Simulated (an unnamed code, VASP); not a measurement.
What r²SCAN cost for Ag2SnGe2

The system is a crystal of composition Ag2SnGe2. A relaxation of cell and atoms at the r²SCAN level (5 atoms, 12×12×12 k mesh) took 6.3 min in the unnamed code, on 1 thread of an Arm Neoverse V2.

Starting cell: 5 atoms, space group I4/mmm, edges of 6.480 Å, angles of 141.6°, 141.6° and 55.4°, 20.85 Å³ per atom. Relaxation of cell and atoms, computed with the unnamed code. Further output: fields on a grid. Settings: plane waves to 500 eV with PAW; a 12×12×12 k mesh; no spin polarisation. r²SCAN took 6.3 min on 1 thread of an Arm Neoverse V2. Result: relaxed volume 20.73 Å³/atom, no gap.

Starting cell: 5 atoms, space group I4/mmm, edges of 6.429 Å, angles of 141.8°, 141.8° and 55.1°, 20.15 Å³ per atom. Relaxation of cell and atoms, computed with VASP 6.6.1. Settings: plane waves to 500 eV with PAW (Ag, Ge_d, Sn_d); a 12×12×12 k mesh; no spin polarisation; PBEsol. Result: relaxed volume 20.10 Å³/atom, no gap.

The r²SCAN run was launched with:
    dft run input.yaml --threads 1 --pin off --max-ram 2560MiB --backend cpu --events-out ev --progress --plain --runs-dir out

Times are wall-clock times, each measured once on a shared host, where other jobs can slow it. The times of the unnamed code are those of a development build of December 2026. The results hold for the settings shown, and need not be converged.
